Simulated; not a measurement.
# Ta2N2 at 3 levels of theory: results, times and hardware

Ta2N2 has 4 atoms, and is taken here with a charge of −1 and with spin multiplicity 2. A run at the PBE0-D4/def2-TZVPD level (160 basis functions) finished in 12 s, on 4 threads of an Arm Neoverse V2, building on an earlier run. Every run below took under a minute.

Neighbour distances: Ta–Ta 2.71 Å, Ta–N 1.86 Å. Single points, computed with an electronic-structure code. Settings: def2-TZVPD (160 functions); unrestricted; no search from other starts; core potential; started from an earlier run. Hardware for each run: 4 threads of an Arm Neoverse V2.

| Method | Energy (hartree) | Wall time |
| --- | --- | --- |
| PBE-D4 | −223.56819 | 8.5 s |
| r²SCAN-D4 | −223.60603 | 59 s |
| PBE0-D4 | −223.45203 | 12 s |

No ratio to PBE-D4 is drawn for r²SCAN-D4 or PBE0-D4, because of a start from an earlier run. The highest filled level lies above zero in at least one run, where the extra charge is then held only by the finite basis. ⟨S²⟩ of the unrestricted determinant reaches 1.72, against 0.75 for a pure spin state.

The PBE0-D4 run was launched with `dft run in.yaml --threads 4 --pin off --events-out ev --progress --plain --max-ram 3916MiB`.

Each time is the wall time of a single run on a host shared with other jobs, which makes it rough. The program was a development build of December 2026, and later builds may differ in speed. The results hold for the settings shown, and need not be converged.
